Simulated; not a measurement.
# W32C: results and run times by method

The system is a supercell of composition W32C. A run at the r²SCAN level (33 atoms, 2×2×2 k mesh) finished in 24 s, on 8 threads of an Arm Neoverse V2. Every run below took under five minutes.

Cell: 33 atoms, edges of 9.006 Å, angles of 60°, 15.65 Å³ per atom. Single points with forces, run with an electronic-structure code. Settings: no spin polarisation. Each one ran with 8 threads of an Arm Neoverse V2.
- PBE (plane waves to 420 eV with PAW (an earlier set); 4×4×4 mesh): 91 s; no gap, largest force 0.230 eV/Å
- r²SCAN (plane waves to 500 eV with PAW (an earlier set); 2×2×2 mesh): 24 s; no gap, largest force 0.091 eV/Å

No cost ratio is given, since the runs differ in settings.

The r²SCAN run was launched with `dft run input.yaml --threads 8 --pin off --max-ram 18841MiB --backend cpu --events-out ev --progress --plain --runs-dir out`.

Times are wall-clock times, each measured once on a host shared with other jobs, which makes it rough. The times of the program are those of a development build of December 2026. The results hold for the settings shown, and need not be converged.
